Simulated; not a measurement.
CH4FO2Sc at 11 levels of theory: results, times and hardware

CH4FO2Sc (SMILES C[O][Sc]([OH])[F]) has 9 atoms, and is taken here as neutral and with spin multiplicity 1. A run at the CCSD(T)/def2-TZVPP level (244 basis functions) needed 3.2 min, on 4 threads of an Arm Neoverse V2.

Neighbour distances include: Sc–F 1.86 Å, Sc–O 1.86 Å, C–O 1.39 Å, O–H 0.95 Å. Single points, run with an electronic-structure code. Hardware for each run: 4 threads of an Arm Neoverse V2.

Method        Basis                       Energy (hartree)  Correlation energy (hartree)  HOMO–LUMO gap (eV)  Dipole (D)  Wall time  Notes
BLYP-D4       def2-TZVPP (244 functions)  −1051.83708       –                             3.71                –           2.1 s
revPBE-D4     def2-TZVPP (244 functions)  −1051.66963       –                             3.88                –           1.9 s
B97M-V        def2-TZVPP (244 functions)  −1051.57055       –                             4.38                –           10 s
r²SCAN-D4     def2-TZVPP (244 functions)  −1051.68172       –                             4.48                2.47        4.7 s      also forces
CAM-B3LYP-D4  def2-TZVPP (244 functions)  −1051.79819       –                             8.51                –           3.1 s
HSE06-D4      def2-TZVPP (244 functions)  −1051.33446       –                             5.48                –           2.9 s
PBE0-D4       def2-TZVPP (244 functions)  −1051.35638       –                             6.26                –           2.6 s
PBE-QIDH      def2-TZVPP (244 functions)  −1051.20788       –                             –                   –           5.5 s      9 frozen orbitals
MP2           def2-QZVPP (441 functions)  −1050.82565       −1.32622                      –                   –           14 s       9 frozen orbitals
RPA@PBE       def2-TZVPP (244 functions)  −1051.24327       −1.87006                      –                   –           7.0 s      9 frozen orbitals
CCSD(T)       def2-TZVPP (244 functions)  −1050.74605       −1.27388                      –                   –           3.2 min    9 frozen orbitals

On like hardware and at like settings, PBE-QIDH/def2-TZVPP took about 2.6 times as long as BLYP-D4/def2-TZVPP, RPA@PBE/def2-TZVPP about 3.3 times and CCSD(T)/def2-TZVPP about 92 times. No ratio to BLYP-D4/def2-TZVPP is drawn for r²SCAN-D4/def2-TZVPP or MP2/def2-QZVPP, since the runs differ in settings.

The CCSD(T)/def2-TZVPP run was launched with:
    dft run in.yaml --threads 4 --pin off --events-out ev --progress --plain --max-ram 10444MiB

Times are wall-clock times, each measured once on a shared host, where other jobs can slow it. The program was a development build of December 2026, and later builds may differ in speed. Unless noted, its times include a search for a lower state from other starts. The results hold for the settings shown, and need not be converged.
